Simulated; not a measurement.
# What PBE and MP2 cost for CH7NSn

CH7NSn has 10 atoms, and is taken here with a charge of +1 and with spin multiplicity 2. A run at the MP2/def2-SVP level (89 basis functions) finished in 2.5 s, on 1 thread of an Arm Neoverse V1.

Neighbour distances include: Sn–N 2.21 Å, C–N 1.42 Å, Sn–H 1.69 to 1.70 Å, N–H 1.03 Å. Single points, run with an electronic-structure code. Settings: def2-SVP (89 functions); unrestricted; core potential. Each one ran with 1 thread of an Arm Neoverse V1.
- PBE: 3.6 s; energy −310.82678 hartree
- r²SCAN: 8.1 s; energy −310.98548 hartree
- HF: 2.8 s; energy −309.38522 hartree
- B3LYP: 5.4 s; energy −311.04201 hartree
- MP2 (6 frozen orbitals): 2.5 s; energy −309.77952 hartree, correlation energy −0.39430 hartree

No ratio to PBE is drawn for r²SCAN, B3LYP or MP2, because of searches for a lower state.

The MP2 run was launched with `dft run in.yaml --threads 1 --pin off --max-ram 3480MiB --events-out events.jsonl --progress --plain --runs-dir runs`.

Times are wall-clock times, each measured once on a shared host, where other jobs can slow it. The times of the program are those of a development build of December 2026. Unless noted, its times include a search for a lower state from other starts. The results hold for the settings shown, and need not be converged.
